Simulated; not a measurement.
# How long does r²SCAN take for SnGeSiH?

SnGeSiH (SMILES [H].[Si]1[Ge][Sn]1) has 4 atoms, and is taken here as neutral and with spin multiplicity 2. A run at the r²SCAN-D4/def2-SVP level (81 basis functions) finished in 8.1 s, on 1 thread of an Arm Neoverse V2.

Neighbour distances: Sn–Ge 2.88 Å, Sn–Si 2.56 Å, Ge–Si 2.41 Å. No bond of normal length joins SnGeSi and H, which come within 2.12 Å. Single points, computed with an electronic-structure code. Settings: unrestricted. Each run used 1 thread of an Arm Neoverse V2.

| Method | Basis | Energy (hartree) | Wall time | Notes |
| --- | --- | --- | --- | --- |
| r²SCAN-D4 | def2-SVP (81 functions) | −2581.01968 | 8.1 s | no search from other starts; core potential |
| HF | STO-3G (55 functions) | −8301.04118 | 7.8 s |  |

No cost ratio is given, since the runs differ in settings. ⟨S²⟩ of the unrestricted determinant reaches 0.94, against 0.75 for a pure spin state.

The r²SCAN-D4/def2-SVP run was launched with `dft run input.yaml --threads 1 --pin off --max-ram 2610MiB --events-out events.jsonl --progress --plain --runs-dir runs`.

Times are wall-clock times, each measured once on a host shared with other jobs, which makes it rough. The times of the program are those of a development build of December 2026. Unless noted, its times include a search for a lower state from other starts. Results belong to these settings; their convergence is not shown here.
